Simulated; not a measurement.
# The cost of calculations on C3H2FN3O2

C3H2FN3O2 (SMILES OC(O)=C1N=NC(F)=N1) has 11 atoms, and is taken here as neutral and with spin multiplicity 1. A run at the r²SCAN-D4/def2-SVP level (136 basis functions) took 4.5 s, on 2 threads of an Intel Xeon at 2.5 GHz (Skylake/Cascade Lake). Every run below took under ten seconds.

Neighbour distances include: C–F 1.31 Å, C–O 1.30 to 1.32 Å, N–N 1.28 Å, C–N 1.31 to 1.38 Å. Single points, run with an electronic-structure code. Each run used 2 threads of an Intel Xeon at 2.5 GHz (Skylake/Cascade Lake).

| Method | Basis | Energy (hartree) | HOMO–LUMO gap (eV) | Wall time | Notes |
| --- | --- | --- | --- | --- | --- |
| r²SCAN-D4 | def2-SVP (136 functions) | −529.36635 | 2.75 | 4.5 s | no search from other starts |
| HF | STO-3G (47 functions) | −520.23787 | – | 0.84 s |  |

No cost ratio is given, since the runs differ in settings.

The r²SCAN-D4/def2-SVP run was launched with `dft run input.yaml --threads 2 --pin off --max-ram 5220MiB --events-out events.jsonl --progress --plain --runs-dir runs`.

Each time is the wall time of a single run on a host shared with other jobs, which makes it rough. The times of the program are those of a development build of December 2026. Unless noted, its times include a search for a lower state from other starts. The results hold for the settings shown, and need not be converged.
